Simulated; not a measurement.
# What PBEsol and r²SCAN cost for PtHgH4

The system is a crystal of composition PtHgH4. A relaxation of cell and atoms at the r²SCAN+rVV10 level (6 atoms, 6×6×8 k mesh) finished in 32 s, on 2 threads of an AMD EPYC 7R13 (Zen 3).

Starting cell: 6 atoms, space group P-6m2, edges of 5.063, 5.063 and 2.690 Å, angles of 90°, 90° and 120°, 9.95 Å³ per atom. Relaxation of cell and atoms, run with an electronic-structure code. Settings: plane waves to 500 eV with PAW; a 6×6×8 k mesh; no spin polarisation. r²SCAN+rVV10 took 32 s on 2 threads of an AMD EPYC 7R13 (Zen 3). Result: relaxed volume 10.33 Å³/atom, no gap.

Starting cell: 12 atoms, space group P1, edges of 5.058, 4.967 and 5.349 Å, angles of 88.8°, 91.2° and 118.4°, 9.85 Å³ per atom. Relaxation of cell and atoms, computed with an electronic-structure code. Settings: plane waves to 420 eV with PAW; a 6×6×4 k mesh; no spin polarisation. PBEsol took 11 min on one NVIDIA H100 GPU and 2 threads of an AMD EPYC 7R13 (Zen 3). Result: relaxed volume 12.82 Å³/atom, no gap.

The r²SCAN+rVV10 run was launched with `dft run input.yaml --threads 2 --pin off --max-ram 20275MiB --backend cpu --events-out ev --progress --plain --runs-dir out`.

Each time is the wall time of a single run on a shared host, where other jobs can slow it. Other jobs may have used the GPU too. The times of the program are those of a development build of December 2026. Results belong to these settings; their convergence is not shown here.
